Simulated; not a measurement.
# CH3F2LiSi at 2 levels of theory: results, times and hardware

CH3F2LiSi has 8 atoms, and is taken here as neutral and with spin multiplicity 1. A run at the r²SCAN-D4/def2-SVP level (84 basis functions) took 1.5 s, on 2 threads of an Arm Neoverse V1. Every run below took under ten seconds.

Neighbour distances include: Si–F 1.66 Å, Si–C 1.75 Å, Li–F 1.57 to 1.97 Å, Si–H 1.44 Å. Single points, computed with an electronic-structure code. Each run used 2 threads of an Arm Neoverse V1.
- r²SCAN-D4 (def2-SVP, 84 functions; no search from other starts): 1.5 s; energy −536.25340 hartree
- HF (STO-3G, 32 functions): 0.22 s; energy −528.11302 hartree

No ratio is drawn from the two times, since the runs differ in settings.

The r²SCAN-D4/def2-SVP run was launched with `dft run input.yaml --threads 2 --pin off --max-ram 4350MiB --events-out events.jsonl --progress --plain --runs-dir runs`.

Times are wall-clock times, each measured once on a shared host, where other jobs can slow it. The program was a development build of December 2026, and later builds may differ in speed. Unless noted, its times include a search for a lower state from other starts. The results hold for the settings shown, and need not be converged.
